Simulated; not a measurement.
# How long does PBE0-DH take for CH5OPSiTe?

CH5OPSiTe has 10 atoms, and is taken here with a charge of +1 and with spin multiplicity 2. A run at the PBE0-DH/def2-SVPD level (166 basis functions) finished in 31 s, on 4 threads of an Arm Neoverse V1. Every run below took under a minute.

Neighbour distances include: P–Te 2.50 Å, Si–Te 2.95 Å, C–Te 2.17 Å, Si–P 2.28 Å. Single points, run with an electronic-structure code. Each one ran with 4 threads of an Arm Neoverse V1.

| Method | Basis | Energy (hartree) | Wall time | Notes |
| --- | --- | --- | --- | --- |
| r²SCANh | STO-3G (60 functions) | −7287.64834 | 7.5 s | restricted open-shell |
| PBE0-DH | def2-SVPD (166 functions) | −1014.12994 | 31 s | 16 frozen orbitals; unrestricted; core potential; also forces |

No cost ratio is given, since the runs differ in settings.

The PBE0-DH/def2-SVPD run was launched with `dft run in.yaml --threads 4 --pin off --events-out ev --progress --plain --max-ram 10444MiB`.

Times are wall-clock times, each measured once on a shared host, where other jobs can slow it. The program was a development build of December 2026, and later builds may differ in speed. Unless noted, its times include a search for a lower state from other starts. Results belong to these settings; their convergence is not shown here.
